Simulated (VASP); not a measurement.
# IrGa4 at 2 levels of theory: results, times and hardware

The system is a crystal of composition IrGa4. A run at the r²SCAN+U level (10 atoms, 4×4×4 k mesh) took 13 min in VASP, with 1 MPI rank on an AMD EPYC (Zen 5).

Cell: 10 atoms, space group I4_1/amd, edges of 6.474 Å, angles of 107.3°, 107.3° and 114°, 20.79 Å³ per atom. Single points with forces and stress, run with VASP 6.6.1. Settings: a 4×4×4 k mesh; no spin polarisation.

| Method | Basis | Gap (eV) | Pressure (GPa) | Largest force (eV/Å) | Wall time | Hardware | Notes |
| --- | --- | --- | --- | --- | --- | --- | --- |
| LDA+U | PAW (Ga_d, Ir), 500 eV | none | −5.0 | 1.331 | 2.1 min | 1 MPI rank, Intel Xeon Platinum 8488C (Sapphire Rapids) | U = 2.84 eV on Ir |
| r²SCAN+U | PAW (Ga_d, Ir), 550 eV | none | −2.5 | 1.577 | 13 min | 1 MPI rank, AMD EPYC (Zen 5) | U = 2.84 eV on Ir; also fields on a grid |

No ratio is drawn from the two times, since the runs differ in hardware and settings. The forces show that the atoms are well away from equilibrium. The time of r²SCAN+U includes a first step with PBE, which took 3.2 min.

Each step of the r²SCAN+U run was launched with `mpirun -np 1 vasp_std > vasp.out`.

Times are wall-clock times, each measured once on a host shared with other jobs, which makes it rough. Results belong to these settings; their convergence is not shown here.
